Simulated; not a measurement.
The cost of calculations on SnSi2HCl

SnSi2HCl (SMILES [SiH]#[Si][Sn][Cl]) has 5 atoms, and is taken here as neutral and with spin multiplicity 3, which need not be its ground state. A run at the r²SCAN-D4/def2-SVP level (85 basis functions) finished in 3.3 s, on 1 thread of an AMD EPYC 9R45 (Zen 5). Every run below took under ten seconds.

Neighbour distances: Sn–Cl 2.45 Å, Sn–Si 2.53 Å, Si–Si 2.23 Å, Si–H 1.50 Å. Single points, computed with an electronic-structure code. Settings: unrestricted. Each one ran with 1 thread of an AMD EPYC 9R45 (Zen 5).

Method     Basis                    Energy (hartree)  Wall time  Notes
r²SCAN-D4  def2-SVP (85 functions)  −1253.70755       3.3 s      no search from other starts; core potential
HF         STO-3G (55 functions)    −6989.58918       5.7 s

No cost ratio is given, since the runs differ in settings. ⟨S²⟩ of the unrestricted determinant reaches 2.53, against 2.00 for a pure spin state.

The r²SCAN-D4/def2-SVP run was launched with:
    dft run input.yaml --threads 1 --pin off --max-ram 2610MiB --events-out events.jsonl --progress --plain --runs-dir runs

Each time is the wall time of a single run on a shared host, where other jobs can slow it. The times of the program are those of a development build of December 2026. Unless noted, its times include a search for a lower state from other starts. The results hold for the settings shown, and need not be converged.
